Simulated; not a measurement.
# The cost of calculations on CH7AsSi

CH7AsSi (SMILES [SiH3]C[AsH2]) has 10 atoms, and is taken here as neutral and with spin multiplicity 1. A run at the CCSD(T)/def2-TZVPP level (219 basis functions) took 2.6 min, on 2 threads of an Arm Neoverse V1.

Neighbour distances include: C–As 1.98 Å, Si–C 1.87 Å, As–H 1.53 Å, Si–H 1.49 Å. Single points, run with an electronic-structure code. Each run used 2 threads of an Arm Neoverse V1.

| Method | Basis | Energy (hartree) | Correlation energy (hartree) | HOMO–LUMO gap (eV) | Dipole (D) | Wall time | Notes |
| --- | --- | --- | --- | --- | --- | --- | --- |
| LDA | def2-TZVPP (219 functions) | −2562.81882 | – | 5.22 | – | 1.8 s |  |
| revPBE-D4 | def2-TZVPP (219 functions) | −2567.46558 | – | 5.36 | – | 3.1 s |  |
| B97M-V | def2-TZVPP (219 functions) | −2567.21161 | – | 5.77 | – | 16 s |  |
| r²SCAN-D4 | def2-TZVPP (219 functions) | −2567.63347 | – | 5.89 | 0.62 | 8.5 s | also forces |
| BHLYP-D4 | def2-TZVPP (219 functions) | −2567.66131 | – | 8.95 | – | 6.0 s |  |
| HSE06-D4 | def2-TZVPP (219 functions) | −2567.24451 | – | 6.42 | – | 6.0 s |  |
| PBE0-D4 | def2-TZVPP (219 functions) | −2567.25310 | – | 7.19 | – | 5.5 s |  |
| B2PLYP | def2-TZVPP (219 functions) | −2567.15683 | – | – | – | 9.0 s | 15 frozen orbitals |
| MP2 | def2-QZVPP (426 functions) | −2566.03718 | −0.88993 | – | – | 45 s | 15 frozen orbitals |
| RPA@PBE | def2-TZVPP (219 functions) | −2566.05598 | −1.01594 | – | – | 7.0 s | 15 frozen orbitals |
| CCSD(T) | def2-TZVPP (219 functions) | −2565.74511 | −0.65435 | – | – | 2.6 min | 15 frozen orbitals |

With matching settings and hardware, B2PLYP/def2-TZVPP took about 5.0 times as long as LDA/def2-TZVPP, RPA@PBE/def2-TZVPP about 3.9 times and CCSD(T)/def2-TZVPP about 88 times. No ratio to LDA/def2-TZVPP is drawn for r²SCAN-D4/def2-TZVPP or MP2/def2-QZVPP, since the runs differ in settings.

The CCSD(T)/def2-TZVPP run was launched with `dft run in.yaml --threads 2 --pin off --events-out ev --progress --plain --max-ram 4352MiB`.

Times are wall-clock times, each measured once on a host shared with other jobs, which makes it rough. The program was a development build of December 2026, and later builds may differ in speed. Unless noted, its times include a search for a lower state from other starts. The results hold for the settings shown, and need not be converged.
